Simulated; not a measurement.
# The cost of calculations on C4H8SSeSi

C4H8SSeSi (SMILES CC1=CC[SiH]([SeH])S1) has 15 atoms, and is taken here as neutral and with spin multiplicity 3, which need not be its ground state. A run at the PBE0/def2-SVPD level (236 basis functions) took 14 s, on 4 threads of an Arm Neoverse V1.

Neighbour distances include: Si–Se 2.30 Å, Si–S 2.17 Å, C–S 1.81 Å, Si–C 1.90 Å. Single point, computed with an electronic-structure code. Settings: def2-SVPD (236 functions); unrestricted. PBE0 took 14 s on 4 threads of an Arm Neoverse V1. Result: energy −3245.05882 hartree.

Another geometry was used too. Neighbour distances include: Si–Se 2.29 Å, Si–S 2.15 Å, C–S 1.78 Å, Si–C 1.90 Å. Single point, computed with an electronic-structure code. Settings: def2-SVP (164 functions); unrestricted; no search from other starts. r²SCAN-D4 took 5.7 s on 4 threads of an Arm Neoverse V1. Result: energy −3245.61432 hartree.

The PBE0/def2-SVPD run was launched with `dft run input.yaml --threads 4 --pin off --max-ram 7830MiB --events-out events.jsonl --progress --plain --runs-dir runs`.

Each time is the wall time of a single run on a host shared with other jobs, which makes it rough. The program was a development build of December 2026, and later builds may differ in speed. Unless noted, its times include a search for a lower state from other starts. Results belong to these settings; their convergence is not shown here.
